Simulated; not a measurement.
CH4AlNSi: results and run times by method

CH4AlNSi (SMILES [NH2][AlH][C]#[SiH]) has 8 atoms, and is taken here as neutral and with spin multiplicity 1. A run at the CCSD(T)/def2-TZVPP level (202 basis functions) finished in 59 s, on 2 threads of an Arm Neoverse V2. Every run below took under five minutes.

Neighbour distances include: Al–N 1.77 Å, Si–C 1.64 Å, Al–C 1.91 Å, Si–H 1.48 Å. Single points, run with an electronic-structure code. Settings: def2-TZVPP (202 functions). Each run used 2 threads of an Arm Neoverse V2.

Method     Energy (hartree)  Correlation energy (hartree)  HOMO–LUMO gap (eV)  Wall time  Notes
PBE-D4     −626.75230        –                             –                   2.4 s
r²SCAN-D4  −627.04295        –                             –                   5.0 s
B3LYP-D4   −627.20844        –                             –                   3.0 s
PBE0-D4    −626.79797        –                             3.90                3.3 s
ωB97M-V    −627.07022        –                             –                   12 s
CCSD(T)    −626.08051        −0.63097                      –                   59 s       12 frozen orbitals

On like hardware and at like settings, r²SCAN-D4 took about 2.1 times as long as PBE-D4, ωB97M-V about 4.8 times and CCSD(T) about 25 times.

The CCSD(T) run was launched with:
    dft run in.yaml --threads 2 --pin off --events-out ev --progress --plain --max-ram 4352MiB

Each time is the wall time of a single run on a host shared with other jobs, which makes it rough. The program was a development build of December 2026, and later builds may differ in speed. Unless noted, its times include a search for a lower state from other starts. Results belong to these settings; their convergence is not shown here.
